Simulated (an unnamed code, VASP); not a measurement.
# The cost of calculations on Li2CaHfF8

The system is a crystal of composition Li2CaHfF8. A run at the HSE06 level (12 atoms, 2×2×2 k mesh) took 28 s in the unnamed code, on 4 threads of an AMD EPYC 9R45 (Zen 5).

Cell: 12 atoms, space group I-4, edges of 6.365 Å, angles of 132.9°, 132.9° and 68.9°, 11.34 Å³ per atom. Single points with forces, stress, DOS, Bader charges, populations and fields on a grid, computed with the unnamed code. Settings: no spin polarisation. Each run used 4 threads of an AMD EPYC 9R45 (Zen 5).

| Method | Basis | k mesh | Gap (eV) | Pressure (GPa) | Largest force (eV/Å) | Wall time | Notes |
| --- | --- | --- | --- | --- | --- | --- | --- |
| r²SCAN | PAW (an earlier set), 500 eV | 6×6×6 | 7.81 | 0.0 | 0.003 | 23 s | also bands on a path |
| HSE06 | PAW (an earlier set), 420 eV | 2×2×2 | 9.48 | 1.1 | 0.032 | 28 s | also bands on a path |
| PBE0 | PAW (an earlier set), 420 eV | 2×2×2 | 10.28 | 1.1 | 0.033 | 17 s |  |

No ratio to r²SCAN is drawn for HSE06 or PBE0, since the runs differ in settings.

Starting cell: 12 atoms, space group I-4, edges of 6.382 Å, angles of 132.8°, 132.8° and 68.9°, 11.43 Å³ per atom. Relaxation of cell and atoms, run with VASP 6.6.1. Settings: plane waves to 830 eV with PAW (Ca_sv, F, Hf_pv, Li_sv); a 2×2×2 k mesh; no spin polarisation. r²SCAN result: relaxed volume 11.28 Å³/atom, gap 7.83 eV.

r²SCAN includes a first relaxation with PBE.

The HSE06 run was launched with `dft run input.yaml --threads 4 --pin off --max-ram 10240MiB --backend cpu --events-out ev --progress --plain --runs-dir out`.

Times are wall-clock times, each measured once on a shared host, where other jobs can slow it. The times of the unnamed code are those of a development build of December 2026. Gaps are read on the k mesh, which can miss the band edges. The 2×2×2 mesh is coarse, and a denser one would cost more. Results belong to these settings; their convergence is not shown here.
